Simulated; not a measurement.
# Timings for AlNH6O3: LDA, CCSD(T) and more

AlNH6O3 (SMILES [NH3+][Al-]([OH])([OH])[OH]) has 11 atoms, and is taken here as neutral and with spin multiplicity 1. A run at the CCSD(T)/def2-TZVPP level (250 basis functions) needed 2.2 min, on 4 threads of an Arm Neoverse V2. Every run below took under five minutes.

Neighbour distances: Al–O 1.72 Å, Al–N 2.01 Å, O–H 0.95 Å, N–H 1.01 Å. Single points, run with an electronic-structure code. Each run used 4 threads of an Arm Neoverse V2.

| Method | Basis | Energy (hartree) | Correlation energy (hartree) | HOMO–LUMO gap (eV) | Dipole (D) | Wall time | Notes |
| --- | --- | --- | --- | --- | --- | --- | --- |
| LDA | def2-TZVPP (250 functions) | −523.68612 | – | 5.50 | – | 0.95 s |  |
| BLYP-D4 | def2-TZVPP (250 functions) | −526.78819 | – | 5.26 | – | 1.5 s |  |
| B97M-V | def2-TZVPP (250 functions) | −526.68872 | – | 6.03 | – | 6.0 s |  |
| r²SCAN-D4 | def2-TZVPP (250 functions) | −526.66629 | – | 6.49 | 3.28 | 3.4 s | also forces |
| HSE06-D4 | def2-TZVPP (250 functions) | −526.39187 | – | 7.16 | – | 2.1 s |  |
| PBE0-D4 | def2-TZVPP (250 functions) | −526.41157 | – | 7.94 | – | 2.0 s |  |
| r²SCAN0-D4 | def2-TZVPP (250 functions) | −526.62058 | – | 8.69 | – | 3.3 s |  |
| B2PLYP | def2-TZVPP (250 functions) | −526.53137 | – | – | – | 3.9 s | 9 frozen orbitals |
| MP2 | def2-QZVPP (478 functions) | −525.96652 | −1.12571 | – | – | 16 s | 9 frozen orbitals |
| RPA@PBE | def2-TZVPP (250 functions) | −526.36997 | −1.60644 | – | – | 4.1 s | 9 frozen orbitals |
| CCSD(T) | def2-TZVPP (250 functions) | −525.91499 | −1.09629 | – | – | 2.2 min | 9 frozen orbitals |

At the same numerical settings on the same kind of machine, B2PLYP/def2-TZVPP took about 2.6 times as long as BLYP-D4/def2-TZVPP, RPA@PBE/def2-TZVPP about 2.7 times and CCSD(T)/def2-TZVPP about 86 times. No ratio to BLYP-D4/def2-TZVPP is drawn for r²SCAN-D4/def2-TZVPP or MP2/def2-QZVPP, since the runs differ in settings.

The CCSD(T)/def2-TZVPP run was launched with `dft run in.yaml --threads 4 --pin off --events-out ev --progress --plain --max-ram 10444MiB`.

Each time is the wall time of a single run on a shared host, where other jobs can slow it. The program was a development build of December 2026, and later builds may differ in speed. Unless noted, its times include a search for a lower state from other starts. Results belong to these settings; their convergence is not shown here.
